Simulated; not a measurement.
# The cost of calculations on Si2H4O2F

Si2H4O2F (SMILES O[Si](O)(F)[SiH2]) has 9 atoms, and is taken here as neutral and with spin multiplicity 2. A run at the CCSD(T)/def2-TZVPP level (233 basis functions) finished in 13 s, on one NVIDIA H100 GPU and 2 threads of an AMD EPYC 7R13 (Zen 3). Every run below took under a minute.

Neighbour distances include: Si–Si 2.32 Å, Si–F 1.60 Å, Si–O 1.62 to 1.64 Å, Si–H 1.49 Å. Single points, computed with an electronic-structure code. Settings: unrestricted.

| Method | Basis | Energy (hartree) | Correlation energy (hartree) | Dipole (D) | Wall time | Hardware | Notes |
| --- | --- | --- | --- | --- | --- | --- | --- |
| PBE-D4 | def2-TZVPP (233 functions) | −831.39768 | – | 1.46 | 4.9 s | 2 threads, AMD EPYC 7R13 (Zen 3) | also forces |
| r²SCAN-D4 | def2-TZVPP (233 functions) | −831.78707 | – | 1.50 | 10 s | 2 threads, AMD EPYC 7R13 (Zen 3) | also forces |
| B3LYP-D4 | def2-TZVPP (233 functions) | −832.00098 | – | 1.49 | 9.0 s | 2 threads, AMD EPYC 7R13 (Zen 3) | also forces |
| PBE0-D4 | def2-TZVPP (233 functions) | −831.45363 | – | – | 7.5 s | 2 threads, AMD EPYC 7R13 (Zen 3) |  |
| ωB97M-V | def2-TZVPP (233 functions) | −831.83444 | – | 1.53 | 22 s | 2 threads, AMD EPYC 7R13 (Zen 3) | also forces |
| B2PLYP | def2-TZVPP (233 functions) | −831.55980 | – | – | 11 s | 2 threads, AMD EPYC 7R13 (Zen 3) | 13 frozen orbitals |
| MP2 | def2-QZVPP (431 functions) | −830.70287 | −1.02670 | – | 13 s | 1 × NVIDIA H100 + 2 threads, AMD EPYC 7R13 (Zen 3) | 13 frozen orbitals |
| CCSD(T) | def2-TZVPP (233 functions) | −830.65259 | −1.00710 | – | 13 s | 1 × NVIDIA H100 + 2 threads, AMD EPYC 7R13 (Zen 3) | 13 frozen orbitals |

No ratio to PBE-D4/def2-TZVPP is drawn for the higher levels, because of different hardware or settings or searches for a lower state.

Neighbour distances at the start include: Si–Si 2.32 Å, Si–F 1.64 Å, Si–O 1.66 to 1.67 Å, Si–H 1.50 Å. Geometry optimisation, run with an electronic-structure code. Settings: def2-TZVP (191 functions); unrestricted. PBE0-D4 took 33 s on one NVIDIA H100 GPU and 2 threads of an AMD EPYC 7R13 (Zen 3). Result: energy −831.44997 hartree, dipole 1.50 D.

The CCSD(T)/def2-TZVPP run was launched with `dft run in.yaml --threads 2 --pin off --events-out ev --progress --plain --max-ram 32768MiB --backend cuda --devices 0, --max-vram 18GiB`.

Times are wall-clock times, each measured once on a host shared with other jobs, which makes it rough. Other jobs may have used the GPU too. The program was a development build of December 2026, and later builds may differ in speed. Unless noted, its times include a search for a lower state from other starts. The results hold for the settings shown, and need not be converged.
